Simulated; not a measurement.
# Timings for Si2NH6Cl: HF and r²SCAN

Si2NH6Cl has 10 atoms, and is taken here as neutral and with spin multiplicity 1. A run at the r²SCAN-D4/def2-SVP level (98 basis functions) took 1.3 s, on 2 threads of an Intel Xeon Platinum 8375C (Ice Lake). Every run below took under ten seconds.

Neighbour distances: Si–Cl 2.03 Å, Si–N 1.74 Å, Si–H 1.45 to 1.48 Å, N–H 1.01 Å. No bond of normal length joins SiNH4Cl and SiH2, which come within 2.47 Å. Single points, computed with an electronic-structure code. Hardware for each run: 2 threads of an Intel Xeon Platinum 8375C (Ice Lake).

| Method | Basis | Energy (hartree) | HOMO–LUMO gap (eV) | Wall time | Notes |
| --- | --- | --- | --- | --- | --- |
| r²SCAN-D4 | def2-SVP (98 functions) | −1097.07106 | 3.04 | 1.3 s | no search from other starts |
| HF | STO-3G (38 functions) | −1083.01186 | – | 0.20 s |  |

No cost ratio is given, since the runs differ in settings.

The r²SCAN-D4/def2-SVP run was launched with `dft run input.yaml --threads 2 --pin off --max-ram 4350MiB --events-out events.jsonl --progress --plain --runs-dir runs`.

Each time is the wall time of a single run on a host shared with other jobs, which makes it rough. The program was a development build of December 2026, and later builds may differ in speed. Unless noted, its times include a search for a lower state from other starts. Results belong to these settings; their convergence is not shown here.
